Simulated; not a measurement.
# Timings for C3H2Zn: HF and r²SCAN

C3H2Zn has 6 atoms, and is taken here as neutral and with spin multiplicity 1. A run at the r²SCAN-D4/def2-SVP level (83 basis functions) finished in 1.7 s, on 2 threads of an Arm Neoverse V2.

Neighbour distances: Zn–C 2.19 Å, C–C 1.25 to 1.37 Å, C–H 1.09 Å. Single points, computed with an electronic-structure code. Each one ran with 2 threads of an Arm Neoverse V2.

| Method | Basis | Energy (hartree) | Wall time | Notes |
| --- | --- | --- | --- | --- |
| r²SCAN-D4 | def2-SVP (83 functions) | −1894.28059 | 1.7 s | no search from other starts |
| HF | STO-3G (35 functions) | −1870.35239 | 0.54 s |  |

No ratio is drawn from the two times, since the runs differ in settings.

The r²SCAN-D4/def2-SVP run was launched with `dft run input.yaml --threads 2 --pin off --max-ram 4350MiB --events-out events.jsonl --progress --plain --runs-dir runs`.

Each time is the wall time of a single run on a host shared with other jobs, which makes it rough. The program was a development build of December 2026, and later builds may differ in speed. Unless noted, its times include a search for a lower state from other starts. The results hold for the settings shown, and need not be converged.
